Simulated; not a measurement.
# Timings for Ba2TaBiO6: PBE and r²SCAN

The system is a crystal of composition Ba2TaBiO6. A run at the r²SCAN level (10 atoms, 6×6×6 k mesh) finished in 1.8 min, on 2 threads of an Intel Xeon at 2.5 GHz (Skylake/Cascade Lake). Every run below took under five minutes.

Cell: 10 atoms, space group Fm-3m, edges of 6.143 Å, angles of 60°, 16.39 Å³ per atom. Single points with forces and stress, run with an electronic-structure code. Settings: no spin polarisation.

| Method | Basis | k mesh | Gap (eV) | Pressure (GPa) | Largest force (eV/Å) | Wall time | Hardware | Notes |
| --- | --- | --- | --- | --- | --- | --- | --- | --- |
| PBE | PAW, 420 eV | 4×4×4 | 2.67 | −0.7 | 0.068 | 5.1 s | 1 thread, Arm Neoverse V2 |  |
| r²SCAN | PAW, 500 eV | 6×6×6 | 3.04 | −4.0 | 0.213 | 1.8 min | 2 threads, Intel Xeon at 2.5 GHz (Skylake/Cascade Lake) | also Bader charges and fields on a grid |

No cost ratio is given, since the runs differ in hardware and settings.

The r²SCAN run was launched with `dft run input.yaml --threads 2 --pin off --max-ram 4096MiB --backend cpu --events-out ev --progress --plain --runs-dir out`.

Times are wall-clock times, each measured once on a host shared with other jobs, which makes it rough. The program was a development build of December 2026, and later builds may differ in speed. Gaps are read on the k mesh, which can miss the band edges. Results belong to these settings; their convergence is not shown here.
